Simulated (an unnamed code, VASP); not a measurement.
NaAl16O24: results and run times by method

The system is a supercell of composition NaAl16O24. A run at the HSE06 level (41 atoms, 1×1×1 shifted k mesh) finished in 25 s in the unnamed code, on one NVIDIA H100 GPU and 2 threads of an AMD EPYC 7R13 (Zen 3), building on an earlier run.

Cell: 41 atoms, edges of 5.181, 10.361 and 10.361 Å, angles of 55.3°, 8.54 Å³ per atom. Single points with forces, run with the unnamed code. Settings: a 1×1×1 shifted k mesh; spin-polarised; total moment held. Hardware for each run: one NVIDIA H100 GPU and 2 threads of an AMD EPYC 7R13 (Zen 3).

Method  Basis                         Gap (eV)  Largest force (eV/Å)  Net moment (μB)  Wall time  Notes
LDA     PAW (an earlier set), 420 eV  0.06      0.142                 1.00             4.7 s
PBE     PAW (an earlier set), 550 eV  0.10      0.012                 1.00             5.7 s
r²SCAN  PAW (an earlier set), 500 eV  0.12      0.104                 1.00             5.7 s
HSE06   PAW (an earlier set), 420 eV  0.58      0.126                 1.00             25 s       started from an earlier run; also populations, field gradients and analysis of states

No ratio to PBE is drawn for r²SCAN or HSE06, since the runs differ in settings. From LDA to HSE06 the gap goes from 0.06 to 0.58 eV. At one k point in this cell, the results of HSE06 may be off.

The cell is the same as above. Single points with forces, stress and populations, run with VASP 6.6.1. Settings: a 1×1×1 shifted k mesh; spin-polarised; symmetry off; total moment held.

Method  Basis                       Pressure (GPa)  Largest force (eV/Å)  Net moment (μB)  Hardware                      Notes
PBE     PAW (Al, Na_pv, O), 520 eV  12.4            0.042                 1.00             1 MPI rank, Intel Xeon
r²SCAN  PAW (Al, Na_pv, O), 580 eV  4.5             0.102                 1.00             1 MPI rank, AMD EPYC (Zen 5)
HSE06   PAW (Al, Na_pv, O), 520 eV  4.1             0.107                 1.00             1 MPI rank, AMD EPYC (Zen 5)  PRECFOCK = Fast; also field gradients

Each step of the HSE06 (VASP) run was launched with:
    mpirun -np 1 vasp_std > vasp.out

Times are wall-clock times, each measured once on a shared host, where other jobs can slow it. Other jobs may have used the GPU too. The unnamed code was a development build of December 2026, and later builds may differ in speed. With spin, its times can include a search for a lower state. Gaps lie between the cell's highest filled and lowest empty level on the k mesh. The 1×1×1 mesh is coarse, and a denser one would cost more. Results belong to these settings; their convergence is not shown here.
